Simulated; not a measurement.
# The cost of calculations on C5H4FNO

C5H4FNO (SMILES N#CC1OCC=C1F) has 12 atoms, and is taken here as neutral and with spin multiplicity 1. A run at the r²SCAN-D4/def2-SVP level (132 basis functions) took 1.6 s, on 4 threads of an Arm Neoverse V1.

Neighbour distances include: C–F 1.33 Å, C–O 1.42 to 1.43 Å, C–N 1.14 Å, C–C 1.32 to 1.51 Å. Single points, run with an electronic-structure code. Hardware for each run: 4 threads of an Arm Neoverse V1.

| Method | Basis | Energy (hartree) | Wall time | Notes |
| --- | --- | --- | --- | --- |
| r²SCAN-D4 | def2-SVP (132 functions) | −422.14060 | 1.6 s | no search from other starts |
| HF | STO-3G (44 functions) | −414.92316 | 0.18 s |  |

No cost ratio is given, since the runs differ in settings.

The r²SCAN-D4/def2-SVP run was launched with `dft run input.yaml --threads 4 --pin off --max-ram 7830MiB --events-out events.jsonl --progress --plain --runs-dir runs`.

Times are wall-clock times, each measured once on a shared host, where other jobs can slow it. The program was a development build of December 2026, and later builds may differ in speed. Unless noted, its times include a search for a lower state from other starts. The results hold for the settings shown, and need not be converged.
